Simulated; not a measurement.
Timings for SiPH2O2: HF and r²SCAN

SiPH2O2 (SMILES O=[SiH]O[PH]) has 6 atoms, and is taken here as neutral and with spin multiplicity 2. A run at the r²SCAN-D4/def2-SVP level (74 basis functions) needed 8.4 s, on 1 thread of an AMD EPYC (Zen 3). Every run below took under ten seconds.

Neighbour distances: P–O 1.64 Å, Si–O 1.50 to 1.62 Å, P–H 1.41 Å, Si–H 1.44 Å. Single points, computed with an electronic-structure code. Settings: unrestricted. Each run used 1 thread of an AMD EPYC (Zen 3).

Method     Basis                    Energy (hartree)  Wall time  Notes
r²SCAN-D4  def2-SVP (74 functions)  −782.05596        8.4 s      no search from other starts
HF         STO-3G (30 functions)    −771.27876        2.8 s

No ratio is drawn from the two times, since the runs differ in settings. ⟨S²⟩ of the unrestricted determinant reaches 1.07, against 0.75 for a pure spin state.

The r²SCAN-D4/def2-SVP run was launched with:
    dft run input.yaml --threads 1 --pin off --max-ram 2610MiB --events-out events.jsonl --progress --plain --runs-dir runs

Times are wall-clock times, each measured once on a shared host, where other jobs can slow it. The times of the program are those of a development build of December 2026. Unless noted, its times include a search for a lower state from other starts. The results hold for the settings shown, and need not be converged.
